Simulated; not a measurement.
WH5OCl2F at 2 levels of theory: results, times and hardware

WH5OCl2F has 10 atoms, and is taken here as neutral and with spin multiplicity 1. A geometry optimisation at the r²SCAN-D4/def2-SVP level (121 basis functions) finished in 42 s, on 4 threads of an Arm Neoverse V1. Every run below took under a minute.

Neighbour distances at the start: W–Cl 2.23 to 2.31 Å, W–F 1.89 Å, W–H 1.67 to 1.70 Å, O–H 0.97 to 0.99 Å. No bond of normal length joins WH3Cl2F and H2O, which come within 2.12 Å. Geometry optimisation, computed with an electronic-structure code. Settings: def2-SVP (121 functions); core potential. r²SCAN-D4 took 42 s on 4 threads of an Arm Neoverse V1. Result: energy −1165.14593 hartree, dipole 4.39 D.

Neighbour distances at the start: W–Cl 2.26 to 2.37 Å, W–F 1.92 Å, W–H 1.65 to 1.70 Å, O–H 0.95 to 0.97 Å. No bond of normal length joins WH3Cl2F and H2O, which come within 1.87 Å. Geometry optimisation, run with an electronic-structure code. Settings: def2-SVP (121 functions); core potential. HF took 36 s on 2 threads of an Arm Neoverse V1. Result: energy −1162.19343 hartree, dipole 5.41 D.

The r²SCAN-D4 run was launched with:
    dft run input.yaml --threads 4 --pin off --max-ram 5120MiB --backend cpu --events-out ev --progress --plain --runs-dir out

Times are wall-clock times, each measured once on a host shared with other jobs, which makes it rough. The program was a development build of December 2026, and later builds may differ in speed. Unless noted, its times include a search for a lower state from other starts. Results belong to these settings; their convergence is not shown here.
